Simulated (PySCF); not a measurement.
# How long does PBE0 take for C5H9NS?

C5H9NS (SMILES CCSCCC#N) has 16 atoms, and is taken here as neutral and with spin multiplicity 1. An NMR calculation at the PBE0/pcSseg-1 level (171 basis functions) needed 11 s in PySCF, on 1 thread of an AMD EPYC 9R45 (Zen 5). Every run below took under a minute.

Neighbour distances: C–S 1.83 Å, C–N 1.14 Å, C–C 1.44 to 1.53 Å, C–H 1.09 Å. NMR calculations, computed with PySCF 2.14.0 (with in-house routines). Settings: density fitting. Each one ran with 1 thread of an AMD EPYC 9R45 (Zen 5).

| Method | Basis | Mean C shielding (ppm) | Mean H shielding (ppm) | HOMO–LUMO gap (eV) | Wall time | Notes |
| --- | --- | --- | --- | --- | --- | --- |
| revPBE | 6-31G* (120 functions) | 149.2 | 30.24 | 5.04 | 11 s |  |
| PBE0 | pcSseg-1 (171 functions) | 139.1 | 29.59 | 7.14 | 11 s | also field gradients |

No cost ratio is given, since the runs differ in settings.

Times are wall-clock times, each measured once on a host shared with other jobs, which makes it rough. The results hold for the settings shown, and need not be converged.
